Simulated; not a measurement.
# Timings for Be5Te: PBE and r²SCAN

The system is a crystal of composition Be5Te. A run at the r²SCAN level (6 atoms, 12×12×6 k mesh) finished in 51 s, on 1 thread of an Intel Xeon at 2.5 GHz (Skylake/Cascade Lake). Every run below took under five minutes.

Starting cell: 6 atoms, space group P31m, edges of 4.399, 4.399 and 4.231 Å, angles of 90°, 90° and 120°, 11.82 Å³ per atom. Relaxation of cell and atoms, run with an electronic-structure code. Settings: plane waves to 420 eV with PAW; a 4×4×4 k mesh; no spin polarisation. PBE took 74 s on 1 thread of an Intel Xeon at 2.5 GHz (Skylake/Cascade Lake). Result: relaxed volume 13.64 Å³/atom, no gap.

Another cell: 6 atoms, space group P31m, edges of 3.757, 3.757 and 6.652 Å, angles of 90°, 90° and 120°, 13.56 Å³ per atom. Single point with forces and stress, run with an electronic-structure code. Settings: plane waves to 500 eV with PAW; a 12×12×6 k mesh; no spin polarisation. r²SCAN took 51 s on 1 thread of an Intel Xeon at 2.5 GHz (Skylake/Cascade Lake). Result: no gap, pressure 0.4 GPa, largest force 0.196 eV/Å.

The r²SCAN run was launched with `dft run input.yaml --threads 1 --pin off --max-ram 2560MiB --backend cpu --events-out ev --progress --plain --runs-dir out`.

Times are wall-clock times, each measured once on a shared host, where other jobs can slow it. The times of the program are those of a development build of December 2026. The results hold for the settings shown, and need not be converged.
